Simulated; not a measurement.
# The cost of calculations on Ge32PH19

The system is a slab of composition Ge32PH19. A run at the HSE06-D3(BJ) level (52 atoms, 1×1×1 k mesh) took 11 s, on one NVIDIA H100 GPU and 4 threads of an AMD EPYC 7R13 (Zen 3). Every run below took under a minute.

Cell: 52 atoms, edges of 11.316, 11.316 and 20.913 Å, angles of 90°. Single points, run with an electronic-structure code. Settings: a 1×1×1 k mesh; no spin polarisation. Each run used one NVIDIA H100 GPU and 4 threads of an AMD EPYC 7R13 (Zen 3).
- PBE-D3(BJ) (plane waves to 420 eV with PAW; also forces): 3.5 s; gap 0.62 eV, largest force 0.622 eV/Å
- r²SCAN+rVV10 (plane waves to 500 eV with PAW; also forces): 17 s; gap 0.74 eV, largest force 0.652 eV/Å
- HSE06-D3(BJ) (plane waves to 420 eV with PAW): 11 s; gap 1.14 eV

No ratio to PBE-D3(BJ) is drawn for r²SCAN+rVV10 or HSE06-D3(BJ), since the runs differ in settings. The gap is 0.52 eV wider with HSE06-D3(BJ) than with PBE-D3(BJ). The forces show that the atoms are well away from equilibrium.

Times are wall-clock times, each measured once on a shared host, where other jobs can slow it. Other jobs may have used the GPU too. The times of the program are those of a development build of December 2026. Gaps lie between the cell's highest filled and lowest empty level on the k mesh. The results hold for the settings shown, and need not be converged.
